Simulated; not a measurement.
# What r²SCAN and CCSD(T) cost for C2H8GeSSi

C2H8GeSSi (SMILES C=[CH][GeH2][SiH2]S) has 13 atoms, and is taken here as neutral and with spin multiplicity 1. A run at the CCSD(T)/def2-SVP level (136 basis functions) took 13 s, on 2 threads of an Intel Xeon 6975P-C (Granite Rapids). Every run below took under a minute.

Neighbour distances include: Ge–Si 2.40 Å, Ge–C 1.96 Å, Si–S 2.18 Å, C–C 1.34 Å. Single points, computed with an electronic-structure code. Each one ran with 2 threads of an Intel Xeon 6975P-C (Granite Rapids).
- MP2 (def2-TZVPP, 306 functions; 21 frozen orbitals): 9.6 s; energy −2843.16886 hartree, correlation energy −0.88856 hartree
- CCSD(T) (def2-SVP, 136 functions; 21 frozen orbitals): 13 s; energy −2842.50805 hartree, correlation energy −0.82046 hartree

No cost ratio is given, since the runs differ in settings.

Another geometry was used too. Neighbour distances include: Ge–Si 2.34 Å, Ge–C 1.95 Å, Si–S 2.15 Å, C–C 1.32 Å. Single point, computed with an electronic-structure code. Settings: def2-SVP (136 functions); no search from other starts. r²SCAN-D4 took 1.4 s on 2 threads of an Intel Xeon 6975P-C (Granite Rapids). Result: energy −2845.06306 hartree, HOMO–LUMO gap 5.29 eV.

The CCSD(T)/def2-SVP run was launched with `dft run input.yaml --threads 2 --pin off --max-ram 5220MiB --events-out events.jsonl --progress --plain --runs-dir runs`.

Each time is the wall time of a single run on a shared host, where other jobs can slow it. The times of the program are those of a development build of December 2026. Unless noted, its times include a search for a lower state from other starts. Results belong to these settings; their convergence is not shown here.
